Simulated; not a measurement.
What LDA and CCSD(T) cost for ZnGaH2F

ZnGaH2F (SMILES [F][GaH][ZnH]) has 5 atoms, and is taken here as neutral and with spin multiplicity 1. A run at the CCSD(T)/def2-TZVPP level (171 basis functions) needed 55 s, on 2 threads of an Arm Neoverse V2. Every run below took under a minute.

Neighbour distances: Zn–Ga 2.45 Å, Ga–F 1.78 Å, Ga–H 1.58 Å, Zn–H 1.56 Å. Single points, run with an electronic-structure code. Hardware for each run: 2 threads of an Arm Neoverse V2.

Method     Basis                        Energy (hartree)  Correlation energy (hartree)  HOMO–LUMO gap (eV)  Dipole (D)  Wall time  Notes
LDA        def2-TZVPP (171 functions)   −3798.79608       –                             3.00                –           1.1 s
BLYP-D4    def2-TZVPP (171 functions)   −3805.52650       –                             3.04                –           1.8 s
B97M-V     def2-TZVPP (171 functions)   −3804.60997       –                             3.39                –           8.0 s
r²SCAN-D4  def2-TZVPP (171 functions)   −3805.30250       –                             3.53                2.37        4.5 s      also forces
BHLYP-D4   def2-TZVPP (171 functions)   −3805.26838       –                             6.49                –           3.1 s
HSE06-D4   def2-TZVPP (171 functions)   −3804.76403       –                             4.10                –           3.2 s
PBE0-D4    def2-TZVPP (171 functions)   −3804.77063       –                             4.86                –           2.8 s
B2PLYP     def2-TZVPP (171 functions)   −3804.67058       –                             –                   –           4.7 s      19 frozen orbitals
MP2        aug-cc-pVDZ (136 functions)  −3802.45818       −0.75274                      –                   –           7.0 s      24 frozen orbitals; also forces
RPA@PBE    def2-TZVPP (171 functions)   −3803.02490       −1.38126                      –                   –           3.9 s      19 frozen orbitals
CCSD(T)    def2-TZVPP (171 functions)   −3802.70413       −0.97585                      –                   –           55 s       19 frozen orbitals

On like hardware and at like settings, B2PLYP/def2-TZVPP took about 4.5 times as long as LDA/def2-TZVPP, RPA@PBE/def2-TZVPP about 3.7 times and CCSD(T)/def2-TZVPP about 52 times. No ratio to LDA/def2-TZVPP is drawn for r²SCAN-D4/def2-TZVPP or MP2/aug-cc-pVDZ, since the runs differ in settings.

The CCSD(T)/def2-TZVPP run was launched with:
    dft run in.yaml --threads 2 --pin off --events-out ev --progress --plain --max-ram 4352MiB

Each time is the wall time of a single run on a shared host, where other jobs can slow it. The program was a development build of December 2026, and later builds may differ in speed. Unless noted, its times include a search for a lower state from other starts. The results hold for the settings shown, and need not be converged.
